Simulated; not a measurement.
How long does r²SCAN take for C3H8LiO?

C3H8LiO has 13 atoms, and is taken here with a charge of +1 and with spin multiplicity 1. A run at the r²SCAN-D4/def2-SVP level (105 basis functions) took 2.1 s, on 2 threads of an Arm Neoverse V1. Every run below took under ten seconds.

Neighbour distances include: C–O 1.44 Å, C–C 1.52 to 1.53 Å, Li–O 1.75 Å, O–H 0.96 Å. Single points, run with an electronic-structure code. Each run used 2 threads of an Arm Neoverse V1.

Method     Basis                     Energy (hartree)  Wall time  Notes
r²SCAN-D4  def2-SVP (105 functions)  −201.43356        2.1 s      no search from other starts
HF         STO-3G (33 functions)     −197.98123        0.16 s

No ratio is drawn from the two times, since the runs differ in settings.

The r²SCAN-D4/def2-SVP run was launched with:
    dft run input.yaml --threads 2 --pin off --max-ram 4350MiB --events-out events.jsonl --progress --plain --runs-dir runs

Times are wall-clock times, each measured once on a shared host, where other jobs can slow it. The program was a development build of December 2026, and later builds may differ in speed. Unless noted, its times include a search for a lower state from other starts. The results hold for the settings shown, and need not be converged.
